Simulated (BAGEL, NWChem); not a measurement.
# What HF and M06-HF cost for BH3SO

BH3SO (SMILES OBS) has 6 atoms, and is taken here as neutral and with spin multiplicity 3, which need not be its ground state. A run at the M06-HF/2ZaPa-NR level (81 basis functions) took 1.8 min in NWChem, on 1 thread of an AMD EPYC 9R45 (Zen 5).

Neighbour distances include: B–S 1.81 Å, B–O 1.35 Å, S–H 1.34 Å, O–H 0.96 Å. Single point, run with NWChem 7.3.0. Settings: 2ZaPa-NR (81 functions); unrestricted. M06-HF took 1.8 min on 1 thread of an AMD EPYC 9R45 (Zen 5). Result: energy −499.89831 hartree, dipole 0.52 D.

The geometry is the same as above. Single point, computed with BAGEL 1.2.2. Settings: def2-TZVP (117 functions); restricted open-shell; density fitting with qzvpp-jkfit. HF took 2.9 s on 1 thread of an Arm Neoverse V1. Result: energy −498.74146 hartree, dipole 1.54 D.

The M06-HF/2ZaPa-NR run was launched with `python run.py`.

Each time is the wall time of a single run on a shared host, where other jobs can slow it. Results belong to these settings; their convergence is not shown here.
